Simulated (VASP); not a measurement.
# LiZn3: results and run times by method

The system is a crystal of composition LiZn3. A relaxation of cell and atoms at the r²SCAN level (8 atoms, 5×5×5 k mesh) needed 50 min in VASP, with 1 MPI rank on an Intel Xeon.

Starting cell: 8 atoms, space group P6_3/mmc, edges of 5.417, 5.417 and 4.337 Å, angles of 90°, 90° and 120°, 13.78 Å³ per atom. Relaxations of cell and atoms, run with VASP 6.6.1. Settings: no spin polarisation.
- LDA (plane waves to 750 eV with PAW (Li_sv, Zn); 5×5×6 mesh): 8.0 min with 1 MPI rank on an AMD EPYC (Zen 5); relaxed volume 12.94 Å³/atom, no gap
- r²SCAN (plane waves to 830 eV with PAW (Li_sv, Zn); 5×5×5 mesh): 50 min with 1 MPI rank on an Intel Xeon; relaxed volume 13.79 Å³/atom, no gap

No cost ratio is given, since the runs differ in hardware and settings. The time of r²SCAN includes a first relaxation with PBE, which took 16 min.

Each step of the r²SCAN run was launched with `mpirun -np 1 vasp_std > vasp.out`.

Each time is the wall time of a single run on a shared host, where other jobs can slow it. The results hold for the settings shown, and need not be converged.
